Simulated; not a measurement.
# What r²SCAN and CCSD(T) cost for CHBNa

CHBNa (SMILES B=[C][Na]) has 4 atoms, and is taken here as neutral and with spin multiplicity 2. A run at the CCSD(T)/def2-TZVPP level (108 basis functions) took 14 s, on 2 threads of an Intel Xeon at 2.7 GHz. Every run below took under a minute.

Neighbour distances: Na–C 2.22 Å, B–C 1.38 Å, B–H 1.18 Å. Single points, run with an electronic-structure code. Settings: unrestricted. Each run used 2 threads of an Intel Xeon at 2.7 GHz.

| Method | Basis | Energy (hartree) | Correlation energy (hartree) | Dipole (D) | Wall time | Notes |
| --- | --- | --- | --- | --- | --- | --- |
| PBE0 | def2-TZVPD (118 functions) | −225.53627 | – | 7.51 | 3.6 s | also forces |
| CCSD(T) | def2-TZVPP (108 functions) | −225.31773 | −0.43488 | – | 14 s | 3 frozen orbitals |

No ratio is drawn from the two times, since the runs differ in settings.

Another geometry was used too. Neighbour distances: Na–C 2.21 Å, B–C 1.37 Å, B–H 1.16 Å. Single point, computed with an electronic-structure code. Settings: def2-SVP (48 functions); unrestricted; no search from other starts. r²SCAN-D4 took 5.7 s on 2 threads of an Intel Xeon at 2.7 GHz. Result: energy −225.52130 hartree.

The CCSD(T)/def2-TZVPP run was launched with `dft run input.yaml --threads 2 --pin off --max-ram 4350MiB --events-out events.jsonl --progress --plain --runs-dir runs`.

Each time is the wall time of a single run on a shared host, where other jobs can slow it. The program was a development build of December 2026, and later builds may differ in speed. Unless noted, its times include a search for a lower state from other starts. Results belong to these settings; their convergence is not shown here.
